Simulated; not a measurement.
# What PBE and B3LYP cost for Al2O5

Al2O5 has 7 atoms, and is taken here with a charge of −1 and with spin multiplicity 2. A geometry optimisation at the B3LYP-D4/def2-TZVPPD level (296 basis functions) took 17 min, on 4 threads of an Arm Neoverse N1.

Neighbour distances at the start: Al–Al 2.46 Å, Al–O 1.70 to 1.85 Å, O–O 1.46 Å. Geometry optimisations, run with an electronic-structure code. Settings: unrestricted.
- PBE-D4 (def2-SVPD, 163 functions): 90 s on 4 threads of an Intel Xeon at 2.5 GHz (Skylake/Cascade Lake); energy −860.14476 hartree
- r²SCAN-D4 (def2-TZVPPD, 296 functions): 15 min on 4 threads of an Arm Neoverse N1; energy −861.16487 hartree
- HF (6-31G*, 113 functions): 4.6 min on 4 threads of an Intel Xeon at 2.5 GHz (Skylake/Cascade Lake); energy −858.35694 hartree
- B3LYP-D4 (def2-TZVPPD, 296 functions): 17 min on 4 threads of an Arm Neoverse N1; energy −861.42499 hartree
- PBE0-D4 (def2-TZVPPD, 296 functions): 21 min on 4 threads of an Intel Xeon at 2.5 GHz (Skylake/Cascade Lake); energy −860.74314 hartree

No ratio to PBE-D4/def2-SVPD is drawn for r²SCAN-D4/def2-TZVPPD, B3LYP-D4/def2-TZVPPD or PBE0-D4/def2-TZVPPD, since the runs differ in hardware or settings. ⟨S²⟩ of the unrestricted determinant reaches 1.77, against 0.75 for a pure spin state.

The B3LYP-D4/def2-TZVPPD run was launched with `dft run input.yaml --threads 4 --pin off --max-ram 10240MiB --backend cpu --events-out ev --progress --plain --runs-dir out`.

Times are wall-clock times, each measured once on a host shared with other jobs, which makes it rough. The times of the program are those of a development build of December 2026. Unless noted, its times include a search for a lower state from other starts. The results hold for the settings shown, and need not be converged.
